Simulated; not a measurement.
# The cost of calculations on Pd3Bi

The system is a crystal of composition Pd3Bi. A relaxation of cell and atoms at the r²SCAN level (4 atoms, 12×12×12 k mesh) took 1.8 min, on 1 thread of an Arm Neoverse V2. Every run below took under five minutes.

Starting cell: 4 atoms, space group Pm-3m, edges of 4.094 Å, angles of 90°, 17.15 Å³ per atom. Relaxations of cell and atoms, run with an electronic-structure code. Settings: no spin polarisation.
- PBE (plane waves to 420 eV with PAW; 4×4×4 mesh): 12 s on 1 thread of an Intel Xeon Platinum 8259CL (Cascade Lake); relaxed volume 17.71 Å³/atom, no gap
- r²SCAN (plane waves to 500 eV with PAW; 12×12×12 mesh): 1.8 min on 1 thread of an Arm Neoverse V2; relaxed volume 17.27 Å³/atom, no gap

No cost ratio is given, since the runs differ in hardware and settings.

The r²SCAN run was launched with `dft run input.yaml --threads 1 --pin off --max-ram 3072MiB --backend cpu --events-out ev --progress --plain --runs-dir out`.

Times are wall-clock times, each measured once on a host shared with other jobs, which makes it rough. The times of the program are those of a development build of December 2026. The results hold for the settings shown, and need not be converged.
